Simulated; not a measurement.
# What PBE and CCSD(T) cost for C2NS

C2NS has 4 atoms, and is taken here as neutral and with spin multiplicity 2. A run at the CCSD(T)/def2-TZVPP level (135 basis functions) finished in 35 s, on 2 threads of an Arm Neoverse V2.

Neighbour distances: C–S 1.54 Å, C–N 1.17 Å, C–C 1.33 Å. Single points, computed with an electronic-structure code. Settings: def2-TZVPP (135 functions); unrestricted. Hardware for each run: 2 threads of an Arm Neoverse V2.
- PBE-D4: 11 s; energy −528.80532 hartree
- r²SCAN-D4: 35 s; energy −529.02291 hartree
- B3LYP-D4: 26 s; energy −529.14357 hartree
- PBE0-D4: 15 s; energy −528.82427 hartree
- ωB97M-V: 2.2 min; energy −529.05809 hartree
- CCSD(T) (8 frozen orbitals): 35 s; energy −528.36716 hartree, correlation energy −0.66985 hartree

No ratio to PBE-D4 is drawn for the higher levels, because of different settings or searches for a lower state. ⟨S²⟩ of the unrestricted determinant reaches 1.45, against 0.75 for a pure spin state. The T1 diagnostic reaches 0.068, so coupled cluster is less dependable here than usual.

The CCSD(T) run was launched with `dft run in.yaml --threads 2 --pin off --events-out ev --progress --plain --max-ram 4352MiB`.

Each time is the wall time of a single run on a host shared with other jobs, which makes it rough. The program was a development build of December 2026, and later builds may differ in speed. Unless noted, its times include a search for a lower state from other starts. Results belong to these settings; their convergence is not shown here.
